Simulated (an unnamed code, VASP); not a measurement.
What PBE and HSE06 cost for Sr

The system is a periodic cell of composition Sr. A run at the HSE06 level (1 atom, 1×1×1 k mesh) took 14 min in VASP, with 1 MPI rank on an Intel Xeon Platinum 8259CL (Cascade Lake).

Cell: 1 atom, edges of 14.000, 14.400 and 14.800 Å, angles of 90°. Single points with populations, computed with VASP 6.6.1. Settings: a 1×1×1 k mesh; spin-polarised; symmetry off.

Method  Basis                Gap (eV)  Wall time  Hardware
PBE     PAW (Sr_sv), 400 eV  2.24      4.0 min    1 MPI rank, AMD EPYC (Zen 3)
RPBE    PAW (Sr_sv), 520 eV  2.19      6.3 min    1 MPI rank, Intel Xeon Platinum 8259CL (Cascade Lake)
r²SCAN  PAW (Sr_sv), 520 eV  2.38      29 min     1 MPI rank, Intel Xeon Platinum 8259CL (Cascade Lake)
HSE06   PAW (Sr_sv), 520 eV  2.51      14 min     1 MPI rank, Intel Xeon Platinum 8259CL (Cascade Lake)
PBE0    PAW (Sr_sv), 520 eV  3.21      20 min     1 MPI rank, Intel Xeon Platinum 8259CL (Cascade Lake)

No ratio to PBE is drawn for r²SCAN, HSE06 or PBE0, since the runs differ in hardware and settings. The gap is 0.32 eV wider with HSE06 than with RPBE. The times of r²SCAN, HSE06 and PBE0 include a first step with PBE, which took 2.5 min, 5.8 min and 5.9 min.

The cell is the same as above. Single points, computed with the unnamed code. Settings: a 1×1×1 k mesh; spin-polarised; symmetry off. Hardware for each run: 4 threads of an Arm Neoverse V1.

Method  Basis                      Gap (eV)  Notes
PBE     PAW (another set), 420 eV  2.24      also fields on a grid
r²SCAN  PAW (another set), 500 eV  2.38
PBE0    PAW (another set), 420 eV  3.16      also fields on a grid

No ratio to PBE is drawn for r²SCAN or PBE0, because of different settings or possibly different states.

Each step of the HSE06 run was launched with:
    mpirun -np 1 vasp_gam > vasp.out

Each time is the wall time of a single run on a host shared with other jobs, which makes it rough. The unnamed code was a development build of December 2026. Gaps lie between the cell's highest filled and lowest empty level on the k mesh. Some runs may not have reached the lowest state. Results belong to these settings; their convergence is not shown here.
